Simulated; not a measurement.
# Timings for In3F9: PBE, PBE0 and more

In3F9 has 12 atoms, and is taken here as neutral and with spin multiplicity 3, which need not be its ground state. A run at the PBE0-D4/def2-SVP level (204 basis functions) took 57 s, on 4 threads of an Arm Neoverse V2. Every run below took under five minutes.

Neighbour distances: In–In 3.10 to 3.40 Å, In–F 1.93 to 2.42 Å. Single points, run with an electronic-structure code. Settings: def2-SVP (204 functions); unrestricted; no search from other starts; core potential. Each one ran with 4 threads of an Arm Neoverse V2.

| Method | Energy (hartree) | Wall time | Notes |
| --- | --- | --- | --- |
| PBE-D4 | −1467.63503 | 47 s | started from an earlier run |
| r²SCAN-D4 | −1468.30333 | 2.0 min | started from an earlier run |
| PBE0-D4 | −1467.56917 | 57 s |  |

No ratio to PBE-D4 is drawn for r²SCAN-D4 or PBE0-D4, because of different settings or a start from an earlier run.

The PBE0-D4 run was launched with `dft run in.yaml --threads 4 --pin off --events-out ev --progress --plain --max-ram 6963MiB`.

Times are wall-clock times, each measured once on a shared host, where other jobs can slow it. The times of the program are those of a development build of December 2026. Results belong to these settings; their convergence is not shown here.
